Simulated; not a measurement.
# C4H8GaNO: results and run times by method

C4H8GaNO has 15 atoms, and is taken here as neutral and with spin multiplicity 1. A run at the CCSD(T)/def2-SVP level (156 basis functions) needed 89 s, on 4 threads of an Arm Neoverse N1.

Neighbour distances include: Ga–O 1.89 Å, Ga–N 2.11 Å, C–O 1.30 Å, C–C 1.22 to 1.41 Å. Single points, computed with an electronic-structure code. Each run used 4 threads of an Arm Neoverse N1.

| Method | Basis | Energy (hartree) | Correlation energy (hartree) | Wall time | Notes |
| --- | --- | --- | --- | --- | --- |
| MP2 | def2-TZVPP (346 functions) | −2210.09274 | −1.32750 | 21 s | 15 frozen orbitals |
| CCSD(T) | def2-SVP (156 functions) | −2209.37416 | −1.18646 | 89 s | 15 frozen orbitals |

No ratio is drawn from the two times, since the runs differ in settings.

Another geometry was used too. Neighbour distances include: Ga–O 1.76 Å, Ga–N 2.16 Å, C–O 1.33 Å, C–C 1.21 to 1.40 Å. Single point, computed with an electronic-structure code. Settings: def2-SVP (156 functions); no search from other starts. r²SCAN-D4 took 4.5 s on 4 threads of an Arm Neoverse N1. Result: energy −2211.39145 hartree.

The CCSD(T)/def2-SVP run was launched with `dft run input.yaml --threads 4 --pin off --max-ram 7830MiB --events-out events.jsonl --progress --plain --runs-dir runs`.

Each time is the wall time of a single run on a shared host, where other jobs can slow it. The times of the program are those of a development build of December 2026. Unless noted, its times include a search for a lower state from other starts. The results hold for the settings shown, and need not be converged.
